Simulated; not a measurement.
# Timings for P4: PBE, CCSD(T) and more

P4 has 4 atoms, and is taken here as neutral and with spin multiplicity 1. A run at the CCSD(T)/def2-TZVPP level (168 basis functions) took 20 s, on 4 threads of an Arm Neoverse V1, building on an earlier run. Every run below took under a minute.

Neighbour distances: P–P 1.93 to 2.16 Å. Single points, run with an electronic-structure code. Settings: no search from other starts; started from an earlier run. Each one ran with 4 threads of an Arm Neoverse V1.

| Method | Basis | Energy (hartree) | Correlation energy (hartree) | HOMO–LUMO gap (eV) | Dipole (D) | Wall time | Notes |
| --- | --- | --- | --- | --- | --- | --- | --- |
| LDA | def2-TZVP (148 functions) | −1360.39772 | – | 0.12 | – | 1.1 s |  |
| PBE-D4 | def2-TZVP (148 functions) | −1364.79704 | – | 0.15 | 2.56 | 1.9 s | also forces |
| r²SCAN-D4 | def2-TZVP (148 functions) | −1365.30026 | – | 0.29 | – | 3.3 s |  |
| CAM-B3LYP-D4 | def2-TZVP (148 functions) | −1365.40975 | – | 3.99 | – | 3.2 s |  |
| PBE0-D4 | def2-TZVP (148 functions) | −1364.88993 | – | 1.80 | – | 3.0 s |  |
| CCSD(T) | def2-TZVPP (168 functions) | −1363.55895 | −0.64999 | – | – | 20 s | 20 frozen orbitals |

No ratio to PBE-D4/def2-TZVP is drawn for the higher levels, since the runs differ in settings.

The CCSD(T)/def2-TZVPP run was launched with `dft run in.yaml --threads 4 --pin off --events-out ev --progress --plain --max-ram 3916MiB`.

Each time is the wall time of a single run on a host shared with other jobs, which makes it rough. The times of the program are those of a development build of December 2026. The results hold for the settings shown, and need not be converged.
